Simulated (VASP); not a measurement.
# PrO at 2 levels of theory: results, times and hardware

The system is a crystal of composition PrO. A run at the r²SCAN level (2 atoms, 11×11×11 k mesh) needed 8.7 min in VASP, with 1 MPI rank on an Intel Xeon Platinum 8488C (Sapphire Rapids).

Cell: 2 atoms, space group Fm-3m, edges of 3.591 Å, angles of 60°, 16.37 Å³ per atom. Single points with populations, computed with VASP 6.6.1. Settings: spin-polarised. Hardware for each run: 1 MPI rank on an Intel Xeon Platinum 8488C (Sapphire Rapids).
- PBE (plane waves to 520 eV with PAW (O, Pr); 9×9×9 mesh; also fields on a grid): 1.9 min; no gap, pressure −4.2 GPa, net moment 2.43 μB
- r²SCAN (plane waves to 800 eV with PAW (O, Pr); 11×11×11 mesh): 8.7 min; no gap, pressure −0.4 GPa, net moment 2.48 μB

No ratio is drawn from the two times, since the runs differ in settings. The time of r²SCAN includes a first step with PBE, which took 3.6 min.

Each step of the r²SCAN run was launched with `mpirun -np 1 vasp_std > vasp.out`.

Times are wall-clock times, each measured once on a host shared with other jobs, which makes it rough. Some runs may not have reached the lowest state. The results hold for the settings shown, and need not be converged.
